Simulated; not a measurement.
# GeSiH4Cl2 at 2 levels of theory: results, times and hardware

GeSiH4Cl2 (SMILES Cl[SiH](Cl)[GeH3]) has 8 atoms, and is taken here as neutral and with spin multiplicity 3, which need not be its ground state. A run at the PBE0/def2-TZVPD level (225 basis functions) took 86 s, on 2 threads of an Arm Neoverse V2. Every run below took under five minutes.

Neighbour distances: Ge–Si 2.38 Å, Si–Cl 2.08 Å, Ge–H 1.54 Å, Si–H 1.48 Å. Single point, computed with an electronic-structure code. Settings: def2-TZVPD (225 functions); unrestricted. PBE0 took 86 s on 2 threads of an Arm Neoverse V2. Result: energy −3288.54362 hartree.

Another geometry was used too. Neighbour distances: Ge–Si 2.33 Å, Si–Cl 2.01 Å, Ge–H 1.49 to 1.50 Å, Si–H 1.46 Å. Single point, run with an electronic-structure code. Settings: def2-SVP (106 functions); unrestricted; no search from other starts. r²SCAN-D4 took 12 s on 2 threads of an Arm Neoverse V2. Result: energy −3288.43990 hartree.

The PBE0/def2-TZVPD run was launched with `dft run input.yaml --threads 2 --pin off --max-ram 4350MiB --events-out events.jsonl --progress --plain --runs-dir runs`.

Times are wall-clock times, each measured once on a shared host, where other jobs can slow it. The program was a development build of December 2026, and later builds may differ in speed. Unless noted, its times include a search for a lower state from other starts. Results belong to these settings; their convergence is not shown here.
